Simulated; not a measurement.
# Timings for CaCu4: PBE, CCSD(T) and more

CaCu4 has 5 atoms, and is taken here as neutral and with spin multiplicity 1. A run at the CCSD(T)/def2-SVP level (148 basis functions) needed 26 s, on 4 threads of an Intel Xeon Platinum 8175M (Skylake), building on an earlier run. Every run below took under a minute.

Neighbour distances: Cu–Cu 2.31 to 2.37 Å, Ca–Cu 2.64 to 2.94 Å. Single points, run with an electronic-structure code. Settings: no search from other starts. Each one ran with 4 threads of an Intel Xeon Platinum 8175M (Skylake).

| Method | Basis | Energy (hartree) | Correlation energy (hartree) | HOMO–LUMO gap (eV) | Dipole (D) | Wall time | Notes |
| --- | --- | --- | --- | --- | --- | --- | --- |
| PBE-D4 | def2-TZVP (216 functions) | −7238.59225 | – | 0.92 | 5.02 | 5.5 s | started from an earlier run; also forces |
| r²SCAN-D4 | def2-TZVP (216 functions) | −7239.66422 | – | 1.04 | – | 9.0 s | started from an earlier run |
| HF | STO-3G (85 functions) | −7151.44893 | – | 5.50 | – | 8.0 s |  |
| BHLYP-D4 | def2-TZVP (216 functions) | −7239.48045 | – | 2.89 | – | 10 s | started from an earlier run |
| PBE0-D4 | def2-TZVP (216 functions) | −7238.58254 | – | 1.95 | – | 10 s | started from an earlier run |
| r²SCANh-D4 | def2-TZVP (216 functions) | −7239.56329 | – | 1.44 | – | 13 s | started from an earlier run |
| PBE-QIDH | def2-TZVP (216 functions) | −7237.31680 | – | – | – | 14 s | 41 frozen orbitals; started from an earlier run |
| MP2 | def2-TZVP (216 functions) | −7234.45885 | −2.00503 | – | – | 12 s | 41 frozen orbitals; started from an earlier run |
| CCSD(T) | def2-SVP (148 functions) | −7232.83109 | −1.37735 | – | – | 26 s | 41 frozen orbitals; started from an earlier run |

No ratio to PBE-D4/def2-TZVP is drawn for the higher levels, since the runs differ in settings.

The CCSD(T)/def2-SVP run was launched with `dft run in.yaml --threads 4 --pin off --events-out ev --progress --plain --max-ram 4787MiB`.

Each time is the wall time of a single run on a host shared with other jobs, which makes it rough. The times of the program are those of a development build of December 2026. The results hold for the settings shown, and need not be converged.
